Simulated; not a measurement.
# AlSiH4 at 6 levels of theory: results, times and hardware

AlSiH4 has 6 atoms, and is taken here with a charge of −1 and with spin multiplicity 1. A run at the CCSD(T)/def2-TZVPPD level (164 basis functions) finished in 9.0 s, on 2 threads of an Arm Neoverse V1. Every run below took under ten seconds.

Neighbour distances: Al–Si 2.58 Å, Si–H 1.52 Å, Al–H 1.69 Å. Single points, run with an electronic-structure code. Settings: def2-TZVPPD (164 functions). Each one ran with 2 threads of an Arm Neoverse V1.

| Method | Energy (hartree) | Correlation energy (hartree) | HOMO–LUMO gap (eV) | Wall time | Notes |
| --- | --- | --- | --- | --- | --- |
| PBE-D4 | −534.03594 | – | – | 1.4 s |  |
| r²SCAN-D4 | −534.26556 | – | – | 2.8 s |  |
| B3LYP-D4 | −534.38663 | – | – | 1.9 s |  |
| PBE0-D4 | −534.08801 | – | 2.89 | 1.8 s |  |
| ωB97M-V | −534.26961 | – | – | 7.0 s |  |
| CCSD(T) | −533.43636 | −0.27884 | – | 9.0 s | 10 frozen orbitals |

At the same numerical settings on the same kind of machine, r²SCAN-D4 took about 2.0 times as long as PBE-D4, ωB97M-V about 5.0 times and CCSD(T) about 6.4 times.

The CCSD(T) run was launched with `dft run in.yaml --threads 2 --pin off --events-out ev --progress --plain --max-ram 4352MiB`.

Each time is the wall time of a single run on a shared host, where other jobs can slow it. The times of the program are those of a development build of December 2026. Unless noted, its times include a search for a lower state from other starts. The results hold for the settings shown, and need not be converged.
